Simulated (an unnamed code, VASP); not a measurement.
Ta3Tl: results and run times by method

The system is a crystal of composition Ta3Tl. A run at the r²SCAN level (8 atoms, 6×6×6 k mesh) finished in 54 s in the unnamed code, on 1 thread of an AMD EPYC 9R45 (Zen 5), building on an earlier run.

Cell: 8 atoms, space group Pm-3n, edges of 5.288 Å, angles of 90°, 18.48 Å³ per atom. Single point with fields on a grid, run with VASP 6.6.1. Settings: plane waves to 500 eV with PAW (Ta_pv, Tl_d); a 4×4×4 k mesh; no spin polarisation; PBEsol. Result: no gap, pressure −0.7 GPa.

Another cell: 8 atoms, space group Pm-3n, edges of 5.401 Å, angles of 90°, 19.70 Å³ per atom. Single point with forces, stress, bands on a path, DOS, Bader charges, populations and fields on a grid, run with the unnamed code. Settings: plane waves to 500 eV with PAW; a 6×6×6 k mesh; no spin polarisation; started from an earlier run. r²SCAN took 54 s on 1 thread of an AMD EPYC 9R45 (Zen 5). Result: no gap, pressure −7.9 GPa.

The r²SCAN run was launched with:
    dft run input.yaml --threads 1 --pin off --max-ram 2560MiB --backend cpu --events-out ev --progress --plain --runs-dir out

Times are wall-clock times, each measured once on a host shared with other jobs, which makes it rough. The times of the unnamed code are those of a development build of December 2026. Results belong to these settings; their convergence is not shown here.
